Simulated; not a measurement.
What PBE and CCSD(T) cost for LiSi2H5O

LiSi2H5O has 9 atoms, and is taken here as neutral and with spin multiplicity 1. A run at the CCSD(T)/def2-TZVPP level (204 basis functions) needed 63 s, on 2 threads of an Arm Neoverse V1.

Neighbour distances include: Si–Si 2.42 Å, Si–O 1.82 Å, Li–Si 2.48 to 2.60 Å, Li–O 1.78 Å. Single points, computed with an electronic-structure code. Settings: def2-TZVPP (204 functions). Each run used 2 threads of an Arm Neoverse V1.

Method     Energy (hartree)  Correlation energy (hartree)  HOMO–LUMO gap (eV)  Wall time  Notes
PBE-D4     −664.42632        –                             –                   2.7 s
r²SCAN-D4  −664.73212        –                             –                   5.5 s
B3LYP-D4   −664.89470        –                             –                   3.6 s
PBE0-D4    −664.48674        –                             4.49                3.4 s
ωB97M-V    −664.74530        –                             –                   12 s
CCSD(T)    −663.78614        −0.61330                      –                   63 s       11 frozen orbitals

On like hardware and at like settings, r²SCAN-D4 took about 2.1 times as long as PBE-D4, ωB97M-V about 4.5 times and CCSD(T) about 24 times.

The CCSD(T) run was launched with:
    dft run in.yaml --threads 2 --pin off --events-out ev --progress --plain --max-ram 4352MiB

Each time is the wall time of a single run on a host shared with other jobs, which makes it rough. The program was a development build of December 2026, and later builds may differ in speed. Unless noted, its times include a search for a lower state from other starts. The results hold for the settings shown, and need not be converged.
